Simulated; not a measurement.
# The cost of calculations on EuI2

The system is a crystal of composition EuI2. A run at the r²SCAN+U level (3 atoms, 6×6×6 k mesh) finished in 24 s, on 2 threads of an Arm Neoverse V1. Every run below took under a minute.

Cell: 3 atoms, space group I4/mmm, edges of 6.216 Å, angles of 138.6°, 138.6° and 60°, 34.70 Å³ per atom. Single points with forces and stress, run with an electronic-structure code. Settings: spin-polarised.
- PBE (plane waves to 420 eV with PAW; 9×9×9 mesh): 43 s on 2 threads of an Arm Neoverse N1; pressure 1.0 GPa, largest force 0.600 eV/Å, net moment 7.00 μB
- r²SCAN+U (plane waves to 500 eV with PAW; 6×6×6 mesh; U = 6 eV on Eu): 24 s on 2 threads of an Arm Neoverse V1; gap 1.54 eV, pressure 1.5 GPa, largest force 0.653 eV/Å, net moment 7.00 μB

No cost ratio is given, since the runs differ in hardware and settings. The forces show that the atoms are well away from equilibrium.

The r²SCAN+U run was launched with `dft run input.yaml --threads 2 --pin off --max-ram 5632MiB --backend cpu --events-out ev --progress --plain --runs-dir out`.

Each time is the wall time of a single run on a host shared with other jobs, which makes it rough. The times of the program are those of a development build of December 2026. With spin, its times can include a search for a lower state. Gaps are read on the k mesh, which can miss the band edges. Some runs may not have reached the lowest state. Results belong to these settings; their convergence is not shown here.
